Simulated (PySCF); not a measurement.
Timings for LiHCl2: CAM-B3LYP and PBE0

LiHCl2 has 4 atoms, and is taken here as neutral and with spin multiplicity 1. An NMR calculation at the PBE0/pcSseg-3 level (225 basis functions) needed 15 s in PySCF, on 1 thread of an Arm Neoverse V2.

Neighbour distances: Li–Cl 2.21 Å, Cl–H 1.56 to 1.57 Å, Li–H 1.91 Å. TDDFT calculation with polarisability, run with PySCF 2.14.0 (with in-house routines). Settings: def2-TZVPD (118 functions); density fitting. CAM-B3LYP (6 singlets and 2 triplets) took 5.0 s on 1 thread of an Arm Neoverse V2. Result: lowest singlet excitation 6.33 eV, HOMO–LUMO gap 9.02 eV.

The geometry is the same as above. NMR calculation with field gradients, run with PySCF 2.14.0 (with in-house routines). Settings: pcSseg-3 (225 functions); density fitting. PBE0 took 15 s on 1 thread of an Arm Neoverse V2. Result: mean H shielding 12.24 ppm, HOMO–LUMO gap 7.35 eV.

Times are wall-clock times, each measured once on a shared host, where other jobs can slow it. Results belong to these settings; their convergence is not shown here.
